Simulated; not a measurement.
# How long does B97 take for BSiNH5OBr?

BSiNH5OBr has 10 atoms, and is taken here with a charge of +1 and with spin multiplicity 2. A run at the B97/aug-pcseg-2 level (362 basis functions) needed 6.3 min, on 4 threads of an Arm Neoverse V1. Every run below took under ten minutes.

Neighbour distances include: B–Br 2.19 Å, Si–O 1.85 Å, B–O 1.51 Å, B–N 1.56 Å. The geometry need not be a minimum. Single point with forces, run with an electronic-structure code. Settings: def2-TZVPP (253 functions); unrestricted. LC-ωPBE took 81 s on 4 threads of an Arm Neoverse V1. Result: energy −3020.69521 hartree.

Another geometry was used too. Neighbour distances include: B–Br 2.45 Å, Si–O 2.07 Å, B–O 1.69 Å, B–N 1.74 Å. No bond of normal length joins BSiNH2OBr, H, H and H, which come within 1.85 Å. The geometry need not be a minimum. Single point with forces, run with an electronic-structure code. Settings: aug-pcseg-2 (362 functions); unrestricted. B97 took 6.3 min on 4 threads of an Arm Neoverse V1. Result: energy −3020.87612 hartree.

The B97/aug-pcseg-2 run was launched with `dft run in.yaml --threads 4 --pin off --events-out ev --progress --plain --max-ram 10444MiB`.

Each time is the wall time of a single run on a host shared with other jobs, which makes it rough. The times of the program are those of a development build of December 2026. Unless noted, its times include a search for a lower state from other starts. Results belong to these settings; their convergence is not shown here.
